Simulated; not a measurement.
# C5H5ClOS: results and run times by method

C5H5ClOS (SMILES COc1csc(Cl)c1) has 13 atoms, and is taken here as neutral and with spin multiplicity 1. A run at the CCSD(T)/def2-SVP level (145 basis functions) finished in 32 s, on 4 threads of an Arm Neoverse V1. Every run below took under a minute.

Neighbour distances include: C–Cl 1.72 Å, C–S 1.73 Å, C–O 1.35 to 1.41 Å, C–C 1.37 to 1.43 Å. Single points, run with an electronic-structure code. Each run used 4 threads of an Arm Neoverse V1.
- MP2 (def2-TZVPP, 340 functions; 16 frozen orbitals): 11 s; energy −1125.62638 hartree, correlation energy −1.40095 hartree
- CCSD(T) (def2-SVP, 145 functions; 16 frozen orbitals): 32 s; energy −1124.82717 hartree, correlation energy −1.20766 hartree

No ratio is drawn from the two times, since the runs differ in settings.

Another geometry was used too. Neighbour distances include: C–Cl 1.71 Å, C–S 1.72 to 1.73 Å, C–O 1.36 to 1.41 Å, C–C 1.36 to 1.42 Å. Single point, run with an electronic-structure code. Settings: def2-SVP (145 functions); no search from other starts. r²SCAN-D4 took 2.0 s on 4 threads of an Arm Neoverse V1. Result: energy −1126.45061 hartree.

The CCSD(T)/def2-SVP run was launched with `dft run input.yaml --threads 4 --pin off --max-ram 7830MiB --events-out events.jsonl --progress --plain --runs-dir runs`.

Each time is the wall time of a single run on a shared host, where other jobs can slow it. The times of the program are those of a development build of December 2026. Unless noted, its times include a search for a lower state from other starts. Results belong to these settings; their convergence is not shown here.
